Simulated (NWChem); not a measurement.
Timings for C4H3N: PBEsol, B3LYP and more

C4H3N (SMILES C#CC1C=N1) has 8 atoms, and is taken here as neutral and with spin multiplicity 1. A run at the B3LYP/6-31G* level (81 basis functions) finished in 25 s in NWChem, on 1 thread of an Intel Xeon 6975P-C (Granite Rapids). Every run below took under a minute.

Neighbour distances: C–N 1.25 to 1.51 Å, C–C 1.20 to 1.46 Å, C–H 1.05 to 1.09 Å. Single points with forces, computed with NWChem 7.3.0. Each run used 1 thread of an Intel Xeon 6975P-C (Granite Rapids).

Method  Basis                  Energy (hartree)  HOMO–LUMO gap (eV)  Dipole (D)  Wall time  Notes
PBEsol  pc-0 (51 functions)    −207.12165        –                   2.35        12 s
HF      3-21G (51 functions)   −206.31817        13.72               2.57        2.1 s
B3LYP   6-31G* (81 functions)  −208.81822        5.97                2.19        25 s       Cartesian functions

No ratio to PBEsol/pc-0 is drawn for B3LYP/6-31G*, since the runs differ in settings.

The B3LYP/6-31G* run was launched with:
    python run.py

Each time is the wall time of a single run on a shared host, where other jobs can slow it. Results belong to these settings; their convergence is not shown here.
